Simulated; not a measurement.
# What r²SCAN and CCSD(T) cost for CH5FNSi

CH5FNSi (SMILES C=[NH+][SiH2]F) has 9 atoms, and is taken here with a charge of +1 and with spin multiplicity 1. A run at the CCSD(T)/def2-TZVP level (160 basis functions) needed 44 s, on 2 threads of an AMD EPYC 7R43 (Zen 3). Every run below took under a minute.

Neighbour distances include: Si–F 1.61 Å, Si–N 1.88 Å, C–N 1.28 Å, Si–H 1.47 Å. Single points, run with an electronic-structure code. Each one ran with 2 threads of an AMD EPYC 7R43 (Zen 3).
- PBE0 (def2-TZVPD, 202 functions; also forces): 9.0 s; energy −484.75641 hartree, HOMO–LUMO gap 7.30 eV
- CCSD(T) (def2-TZVP, 160 functions; 8 frozen orbitals): 44 s; energy −484.29277 hartree, correlation energy −0.76484 hartree

No cost ratio is given, since the runs differ in settings.

Another geometry was used too. Neighbour distances include: Si–F 1.59 Å, Si–N 1.87 Å, C–N 1.26 Å, Si–H 1.44 Å. Single point, computed with an electronic-structure code. Settings: def2-SVP (85 functions); no search from other starts. r²SCAN-D4 took 2.3 s on 2 threads of an AMD EPYC 7R43 (Zen 3). Result: energy −484.61918 hartree, HOMO–LUMO gap 5.58 eV.

The CCSD(T)/def2-TZVP run was launched with `dft run input.yaml --threads 2 --pin off --max-ram 4350MiB --events-out events.jsonl --progress --plain --runs-dir runs`.

Times are wall-clock times, each measured once on a host shared with other jobs, which makes it rough. The program was a development build of December 2026, and later builds may differ in speed. Unless noted, its times include a search for a lower state from other starts. Results belong to these settings; their convergence is not shown here.
